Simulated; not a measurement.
# Timings for CH2Si2Sn: r²SCAN, CCSD(T) and more

CH2Si2Sn (SMILES [Si]1=[C]2[SiH2][Sn]=12) has 6 atoms, and is taken here as neutral and with spin multiplicity 1. A run at the CCSD(T)/def2-SVP level (86 basis functions) took 5.7 s, on 1 thread of an Arm Neoverse V2.

Neighbour distances: Sn–Si 2.66 to 2.72 Å, Sn–C 2.31 Å, Si–C 1.73 to 1.80 Å, Si–H 1.49 Å. Single points, computed with an electronic-structure code. Settings: core potential. Each run used 1 thread of an Arm Neoverse V2.
- PBE0 (def2-TZVPD, 197 functions; also forces): 11 s; energy −832.29187 hartree, HOMO–LUMO gap 3.76 eV, dipole 1.49 D
- MP2 (def2-TZVPP, 193 functions; 15 frozen orbitals): 7.8 s; energy −830.91104 hartree, correlation energy −0.69691 hartree
- CCSD(T) (def2-SVP, 86 functions; 15 frozen orbitals): 5.7 s; energy −830.42306 hartree, correlation energy −0.46352 hartree

No ratio to PBE0/def2-TZVPD is drawn for MP2/def2-TZVPP or CCSD(T)/def2-SVP, since the runs differ in settings.

Another geometry was used too. Neighbour distances: Sn–Si 2.61 to 2.70 Å, Sn–C 2.39 Å, Si–C 1.78 to 1.81 Å, Si–H 1.47 Å. Single point, run with an electronic-structure code. Settings: def2-SVP (86 functions); no search from other starts; core potential. r²SCAN-D4 took 2.4 s on 1 thread of an Arm Neoverse V2. Result: energy −832.32936 hartree.

The CCSD(T)/def2-SVP run was launched with `dft run input.yaml --threads 1 --pin off --max-ram 2610MiB --events-out events.jsonl --progress --plain --runs-dir runs`.

Each time is the wall time of a single run on a shared host, where other jobs can slow it. The times of the program are those of a development build of December 2026. Unless noted, its times include a search for a lower state from other starts. The results hold for the settings shown, and need not be converged.
